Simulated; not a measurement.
# C2H7AlSi: results and run times by method

C2H7AlSi (SMILES C=C[SiH2][AlH2]) has 11 atoms, and is taken here as neutral and with spin multiplicity 1. A run at the CCSD(T)/def2-TZVPP level (244 basis functions) needed 7.4 min, on 2 threads of an Arm Neoverse V1. Every run below took under ten minutes.

Neighbour distances include: Al–Si 2.46 Å, Si–C 1.87 Å, C–C 1.33 Å, Si–H 1.49 to 1.50 Å. Single points, run with an electronic-structure code. Hardware for each run: 2 threads of an Arm Neoverse V1.

| Method | Basis | Energy (hartree) | Correlation energy (hartree) | HOMO–LUMO gap (eV) | Dipole (D) | Wall time | Notes |
| --- | --- | --- | --- | --- | --- | --- | --- |
| BLYP-D4 | def2-TZVPP (244 functions) | −612.31068 | – | 3.29 | – | 3.2 s |  |
| revPBE-D4 | def2-TZVPP (244 functions) | −612.22592 | – | 3.36 | – | 3.2 s |  |
| B97M-V | def2-TZVPP (244 functions) | −612.21551 | – | 3.61 | – | 15 s |  |
| r²SCAN-D4 | def2-TZVPP (244 functions) | −612.23215 | – | 3.76 | 0.58 | 7.5 s | also forces |
| BHLYP-D4 | def2-TZVPP (244 functions) | −612.30107 | – | 6.79 | – | 4.2 s |  |
| HSE06-D4 | def2-TZVPP (244 functions) | −611.98656 | – | 4.32 | – | 5.0 s |  |
| PBE0-D4 | def2-TZVPP (244 functions) | −612.00503 | – | 5.08 | – | 4.3 s |  |
| B2PLYP | def2-TZVPP (244 functions) | −612.02171 | – | – | – | 8.0 s | 12 frozen orbitals |
| MP2 | def2-QZVPP (464 functions) | −611.24976 | −0.56447 | – | – | 33 s | 12 frozen orbitals |
| RPA@PBE | def2-TZVPP (244 functions) | −611.59104 | −0.97615 | – | – | 8.5 s | 12 frozen orbitals |
| CCSD(T) | def2-TZVPP (244 functions) | −611.27549 | −0.60971 | – | – | 7.4 min | 12 frozen orbitals |

With matching settings and hardware, B2PLYP/def2-TZVPP took about 2.5 times as long as BLYP-D4/def2-TZVPP, RPA@PBE/def2-TZVPP about 2.7 times and CCSD(T)/def2-TZVPP about 140 times. No ratio to BLYP-D4/def2-TZVPP is drawn for r²SCAN-D4/def2-TZVPP or MP2/def2-QZVPP, since the runs differ in settings.

The CCSD(T)/def2-TZVPP run was launched with `dft run in.yaml --threads 2 --pin off --events-out ev --progress --plain --max-ram 4352MiB`.

Each time is the wall time of a single run on a host shared with other jobs, which makes it rough. The program was a development build of December 2026, and later builds may differ in speed. Unless noted, its times include a search for a lower state from other starts. Results belong to these settings; their convergence is not shown here.
